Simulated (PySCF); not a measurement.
# What HCTH407 and PBE0 cost for C6H12O

C6H12O (SMILES C=C(C)CCCO) has 19 atoms, and is taken here as neutral and with spin multiplicity 1. An NMR calculation at the PBE0/pcSseg-1 level (179 basis functions) finished in 52 s in PySCF, on 1 thread of an Arm Neoverse N1. Every run below took under five minutes.

Neighbour distances: C–O 1.41 Å, C–C 1.32 to 1.53 Å, O–H 0.96 Å, C–H 1.08 to 1.10 Å. NMR calculations, computed with PySCF 2.14.0 (with in-house routines). Settings: density fitting. Each one ran with 1 thread of an Arm Neoverse N1.

| Method | Basis | Mean C shielding (ppm) | Mean H shielding (ppm) | HOMO–LUMO gap (eV) | Wall time | Notes |
| --- | --- | --- | --- | --- | --- | --- |
| HCTH407 | ANO-RCC-VDZP (158 functions) | 114.8 | 29.13 | 5.45 | 2.8 min |  |
| B97-2 | cc-pVDZ (158 functions) | 127.9 | 29.46 | 7.42 | 31 s |  |
| PBE0 | pcSseg-1 (179 functions) | 112.8 | 29.18 | 7.67 | 52 s | also field gradients and fields on a grid |

No ratio to HCTH407/ANO-RCC-VDZP is drawn for B97-2/cc-pVDZ or PBE0/pcSseg-1, since the runs differ in settings.

Times are wall-clock times, each measured once on a shared host, where other jobs can slow it. The results hold for the settings shown, and need not be converged.
